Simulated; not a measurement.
# C2H4SiZn: results and run times by method

C2H4SiZn has 8 atoms, and is taken here as neutral and with spin multiplicity 1. A run at the CCSD(T)/def2-TZVPP level (224 basis functions) finished in 69 s, on 4 threads of an Arm Neoverse V1.

Neighbour distances: Si–C 1.82 Å, C–C 1.21 Å, Si–H 1.48 Å, C–H 1.07 Å. No bond of normal length joins C2H4Si and Zn, which come within 3.43 Å. Single points, computed with an electronic-structure code. Hardware for each run: 4 threads of an Arm Neoverse V1.

| Method | Basis | Energy (hartree) | Correlation energy (hartree) | HOMO–LUMO gap (eV) | Dipole (D) | Wall time | Notes |
| --- | --- | --- | --- | --- | --- | --- | --- |
| LDA | def2-TZVPP (224 functions) | −2142.66011 | – | 4.44 | – | 1.6 s |  |
| revPBE-D4 | def2-TZVPP (224 functions) | −2147.29050 | – | 4.37 | – | 1.7 s |  |
| B97M-V | def2-TZVPP (224 functions) | −2147.04475 | – | 4.41 | – | 8.0 s |  |
| r²SCAN-D4 | def2-TZVPP (224 functions) | −2147.37366 | – | 4.83 | 0.59 | 4.1 s | also forces |
| BHLYP-D4 | def2-TZVPP (224 functions) | −2147.39416 | – | 7.17 | – | 2.7 s |  |
| HSE06-D4 | def2-TZVPP (224 functions) | −2146.98647 | – | 5.09 | – | 2.7 s |  |
| PBE0-D4 | def2-TZVPP (224 functions) | −2146.99976 | – | 5.85 | – | 2.6 s |  |
| B2PLYP | def2-TZVPP (224 functions) | −2147.00462 | – | – | – | 4.4 s | 16 frozen orbitals |
| MP2 | def2-QZVPP (404 functions) | −2145.82014 | −0.98628 | – | – | 15 s | 16 frozen orbitals |
| RPA@PBE | def2-TZVPP (224 functions) | −2146.07992 | −1.36521 | – | – | 5.5 s | 16 frozen orbitals |
| CCSD(T) | def2-TZVPP (224 functions) | −2145.72807 | −0.94656 | – | – | 69 s | 16 frozen orbitals |

With matching settings and hardware, B2PLYP/def2-TZVPP took about 2.7 times as long as LDA/def2-TZVPP, RPA@PBE/def2-TZVPP about 3.4 times and CCSD(T)/def2-TZVPP about 42 times. No ratio to LDA/def2-TZVPP is drawn for r²SCAN-D4/def2-TZVPP or MP2/def2-QZVPP, since the runs differ in settings.

Times are wall-clock times, each measured once on a shared host, where other jobs can slow it. The times of the program are those of a development build of December 2026. Unless noted, its times include a search for a lower state from other starts. Results belong to these settings; their convergence is not shown here.
